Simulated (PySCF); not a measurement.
Timings for C9H6HgO3: BLYP, B3LYP and more

C9H6HgO3 has 19 atoms, and is taken here with a charge of +2 and with spin multiplicity 1. A run at the B3LYP level (230 basis functions) finished in 20 s in PySCF, on 4 threads of an Arm Neoverse V2, building on an earlier run. Every run below took under a minute.

Neighbour distances: Hg–C 2.39 Å, C–O 1.12 Å, C–C 1.41 Å, C–H 1.10 Å. No bond of normal length joins C3HgO3 and C6H6, which come within 2.81 Å. Single points with forces, computed with PySCF 2.14.0. Settings: Hg def2-SVP with ECP60, C def2-SVP, H def2-SVP, O def2-SVP (230 functions); density fitting; started from an earlier run. Each run used 4 threads of an Arm Neoverse V2.

Method     Energy (hartree)  HOMO–LUMO gap (eV)  Wall time
BLYP       −724.37070        2.15                17 s
revPBE     −724.47839        2.29                17 s
B3LYP      −724.59454        3.62                20 s
CAM-B3LYP  −724.22940        6.33                27 s

No ratio to BLYP is drawn for B3LYP or CAM-B3LYP, because of a start from an earlier run.

The B3LYP run was launched with:
    OMP_NUM_THREADS=4 python run.py

Each time is the wall time of a single run on a host shared with other jobs, which makes it rough. The results hold for the settings shown, and need not be converged.
